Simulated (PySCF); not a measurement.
C7H9N at 3 levels of theory: results, times and hardware

C7H9N (SMILES NCC1=CC2C3C1C23) has 17 atoms, and is taken here as neutral and with spin multiplicity 1. An NMR calculation at the PBE0/pcSseg-1 level (181 basis functions) finished in 24 s in PySCF, on 1 thread of an Arm Neoverse V1. Every run below took under a minute.

Neighbour distances: C–N 1.46 Å, C–C 1.33 to 1.52 Å, N–H 1.02 Å, C–H 1.07 to 1.10 Å. NMR calculations, computed with PySCF 2.14.0 (with in-house routines). Settings: pcSseg-1 (181 functions); density fitting.

Method  Mean C shielding (ppm)  Mean H shielding (ppm)  HOMO–LUMO gap (eV)  Wall time  Hardware                   Notes
KT2     114.5                   28.84                   4.26                38 s       1 thread, Arm Neoverse V2  also fields on a grid
OPBE    115.9                   28.89                   4.29                48 s       1 thread, Arm Neoverse V2
PBE0    112.4                   28.95                   6.37                24 s       1 thread, Arm Neoverse V1  also field gradients

No ratio to KT2 is drawn for PBE0, since the runs differ in hardware and settings.

Each time is the wall time of a single run on a host shared with other jobs, which makes it rough. The results hold for the settings shown, and need not be converged.
